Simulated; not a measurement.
# How long does HSE06 take for Sr8Ti8O23Cl?

The system is a supercell of composition Sr8Ti8O23Cl with a charge of +1 per cell. A run at the HSE06 level (40 atoms, 1×1×1 shifted k mesh) needed 80 s, on 7 threads of an Arm Neoverse V2.

Cell: 40 atoms, edges of 7.783 Å, angles of 90°, 11.79 Å³ per atom. Single point with forces, populations and analysis of states, run with an electronic-structure code. Settings: plane waves to 420 eV with PAW; a 1×1×1 shifted k mesh; no spin polarisation; symmetry off. HSE06 took 80 s on 7 threads of an Arm Neoverse V2. Result: gap 4.46 eV, largest force 0.301 eV/Å.

Starting cell: 40 atoms, edges of 7.783 Å, angles of 90°, 11.79 Å³ per atom. Its atoms' positions may differ from those above. Relaxation of the atoms, run with an electronic-structure code. Further output: populations. Settings: plane waves to 420 eV with PAW; a 1×1×1 shifted k mesh; no spin polarisation; symmetry off. PBEsol took 48 s on 7 threads of an Arm Neoverse V2. Result: gap 2.87 eV.

Times are wall-clock times, each measured once on a host shared with other jobs, which makes it rough. The program was a development build of December 2026, and later builds may differ in speed. Gaps lie between the cell's highest filled and lowest empty level on the k mesh. The 1×1×1 mesh is coarse, and a denser one would cost more. The results hold for the settings shown, and need not be converged.
